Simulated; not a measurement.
# Timings for C7H14: BLYP and B97

C7H14 (SMILES C=C(C)C(C)(C)C) has 21 atoms, and is taken here as neutral and with spin multiplicity 3, which need not be its ground state. A run at the B97/pcseg-2 level (406 basis functions) needed 19 s, on one NVIDIA H100 GPU and 2 threads of an AMD EPYC 7R13 (Zen 3). Every run below took under a minute.

Neighbour distances: C–C 1.33 to 1.53 Å, C–H 1.08 to 1.09 Å. Single points, run with an electronic-structure code.

| Method | Basis | Energy (hartree) | Dipole (D) | Wall time | Hardware | Notes |
| --- | --- | --- | --- | --- | --- | --- |
| BLYP-D4 | def2-SVPD (252 functions) | −274.66384 | 0.43 | 20 s | 2 threads, AMD EPYC 7R13 (Zen 3) | restricted open-shell; also forces |
| B97 | pcseg-2 (406 functions) | −274.99750 | – | 19 s | 1 × NVIDIA H100 + 2 threads, AMD EPYC 7R13 (Zen 3) | unrestricted |

No ratio is drawn from the two times, since the runs differ in hardware and settings.

The B97/pcseg-2 run was launched with `dft run in.yaml --threads 2 --pin off --events-out ev --progress --plain --max-ram 32768MiB --backend cuda --devices 0, --max-vram 18GiB`.

Each time is the wall time of a single run on a shared host, where other jobs can slow it. Other jobs may have used the GPU too. The times of the program are those of a development build of December 2026. Unless noted, its times include a search for a lower state from other starts. Results belong to these settings; their convergence is not shown here.
